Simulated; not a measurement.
# The cost of calculations on CH3LiOS

CH3LiOS has 7 atoms, and is taken here as neutral and with spin multiplicity 1. A run at the r²SCAN-D4/def2-SVP level (70 basis functions) needed 1.3 s, on 2 threads of an Arm Neoverse V1. Every run below took under ten seconds.

Neighbour distances: C–O 1.14 Å, Li–O 1.89 Å, S–H 1.33 to 1.35 Å, Li–H 1.43 Å. No bond of normal length joins CHLiO and H2S, which come within 1.84 Å. Single points, computed with an electronic-structure code. Each run used 2 threads of an Arm Neoverse V1.

| Method | Basis | Energy (hartree) | Wall time | Notes |
| --- | --- | --- | --- | --- |
| r²SCAN-D4 | def2-SVP (70 functions) | −520.45980 | 1.3 s | no search from other starts |
| HF | STO-3G (27 functions) | −513.43010 | 0.10 s |  |

No ratio is drawn from the two times, since the runs differ in settings.

The r²SCAN-D4/def2-SVP run was launched with `dft run input.yaml --threads 2 --pin off --max-ram 4350MiB --events-out events.jsonl --progress --plain --runs-dir runs`.

Each time is the wall time of a single run on a host shared with other jobs, which makes it rough. The program was a development build of December 2026, and later builds may differ in speed. Unless noted, its times include a search for a lower state from other starts. The results hold for the settings shown, and need not be converged.
